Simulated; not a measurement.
How long does CCSD(T) take for C4H11ClSi2?

C4H11ClSi2 (SMILES C=C[SiH2]C[SiH](C)Cl) has 18 atoms, and is taken here as neutral and with spin multiplicity 1. A run at the CCSD(T)/def2-SVP level (165 basis functions) finished in 46 s, on 4 threads of an Arm Neoverse V2. Every run below took under a minute.

Neighbour distances include: Si–Cl 2.10 Å, Si–C 1.88 to 1.90 Å, C–C 1.34 Å, Si–H 1.49 to 1.50 Å. Single points, run with an electronic-structure code. Hardware for each run: 4 threads of an Arm Neoverse V2.

Method   Basis                       Energy (hartree)  Correlation energy (hartree)  Wall time  Notes
MP2      def2-TZVPP (404 functions)  −1196.51532       −1.11219                      15 s       19 frozen orbitals
CCSD(T)  def2-SVP (165 functions)    −1195.86866       −1.00416                      46 s       19 frozen orbitals

No ratio is drawn from the two times, since the runs differ in settings.

Another geometry was used too. Neighbour distances include: Si–Cl 2.03 Å, Si–C 1.88 to 1.91 Å, C–C 1.32 Å, Si–H 1.47 Å. Single point, computed with an electronic-structure code. Settings: def2-SVP (165 functions); no search from other starts. r²SCAN-D4 took 2.7 s on 4 threads of an Arm Neoverse V2. Result: energy −1197.66107 hartree.

The CCSD(T)/def2-SVP run was launched with:
    dft run input.yaml --threads 4 --pin off --max-ram 7830MiB --events-out events.jsonl --progress --plain --runs-dir runs

Times are wall-clock times, each measured once on a shared host, where other jobs can slow it. The times of the program are those of a development build of December 2026. Unless noted, its times include a search for a lower state from other starts. Results belong to these settings; their convergence is not shown here.
